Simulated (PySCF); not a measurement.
The cost of calculations on C6H13O

C6H13O (SMILES CCC(C)C(C)[O-]) has 20 atoms, and is taken here with a charge of −1 and with spin multiplicity 1. An NMR calculation at the PBE0/pcSseg-1 level (184 basis functions) finished in 25 s in PySCF, on 1 thread of an Arm Neoverse V1.

Neighbour distances: C–O 1.33 Å, C–C 1.52 to 1.58 Å, C–H 1.10 to 1.15 Å. NMR calculation, computed with PySCF 2.14.0 (with in-house routines). Settings: pcSseg-1 (184 functions); density fitting. PBE0 took 25 s on 1 thread of an Arm Neoverse V1. Result: mean C shielding 145.4 ppm, mean H shielding 29.97 ppm, HOMO–LUMO gap 4.95 eV.

The geometry is the same as above. Single point, computed with PySCF 2.14.0 (with in-house routines). Settings: ma-def2-TZVP (323 functions); density fitting. ωB97X-D3(BJ) took 38 s on 1 thread of an Arm Neoverse V1. Result: energy −311.96031 hartree, HOMO–LUMO gap 6.21 eV.

Times are wall-clock times, each measured once on a host shared with other jobs, which makes it rough. Results belong to these settings; their convergence is not shown here.
